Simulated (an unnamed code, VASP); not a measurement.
# Ga10SiO18: results and run times by method

The system is a supercell of composition Ga10SiO18 with a charge of −2 per cell. A run at the HSE06 level (29 atoms, 1×1×1 shifted k mesh) finished in 12 min in VASP, with 1 MPI rank on an Intel Xeon Platinum 8488C (Sapphire Rapids).

Cell: 29 atoms, edges of 9.250, 5.877 and 6.416 Å, angles of 103.3°, 103.9° and 90°, 11.34 Å³ per atom. Single points with forces and stress, computed with VASP 6.6.1. Settings: a 1×1×1 shifted k mesh; no spin polarisation.

| Method | Basis | Largest force (eV/Å) | Wall time | Hardware | Notes |
| --- | --- | --- | --- | --- | --- |
| PBE | PAW (Ga_d, O, Si), 520 eV | 0.050 | 2.7 min | 1 MPI rank, Intel Xeon Platinum 8259CL (Cascade Lake) |  |
| r²SCAN | PAW (Ga_d, O, Si), 580 eV | 0.288 | 8.2 min | 1 MPI rank, Intel Xeon Platinum 8259CL (Cascade Lake) |  |
| HSE06 | PAW (Ga_d, O, Si), 520 eV | 0.603 | 12 min | 1 MPI rank, Intel Xeon Platinum 8488C (Sapphire Rapids) | PRECFOCK = Fast |

No ratio to PBE is drawn for r²SCAN or HSE06, since the runs differ in hardware or settings. The times of r²SCAN and HSE06 include a first step with PBE, which took 2.5 min and 79 s.

The cell is the same as above. Single points with forces, run with the unnamed code. Settings: a 1×1×1 shifted k mesh; no spin polarisation. Each one ran with 8 threads of an Arm Neoverse V1.

| Method | Basis | Gap (eV) | Largest force (eV/Å) |
| --- | --- | --- | --- |
| LDA | PAW (an earlier set), 420 eV | 3.54 | 0.661 |
| r²SCAN | PAW (an earlier set), 500 eV | 4.25 | 0.498 |
| HSE06 | PAW (an earlier set), 420 eV | 5.50 | 0.629 |

From LDA to HSE06 the gap goes from 3.54 to 5.50 eV. At one k point in this cell, the results of HSE06 may be off.

Each step of the HSE06 (VASP) run was launched with `mpirun -np 1 vasp_std > vasp.out`.

Each time is the wall time of a single run on a shared host, where other jobs can slow it. Gaps lie between the cell's highest filled and lowest empty level on the k mesh. The 1×1×1 mesh is coarse, and a denser one would cost more. Results belong to these settings; their convergence is not shown here.
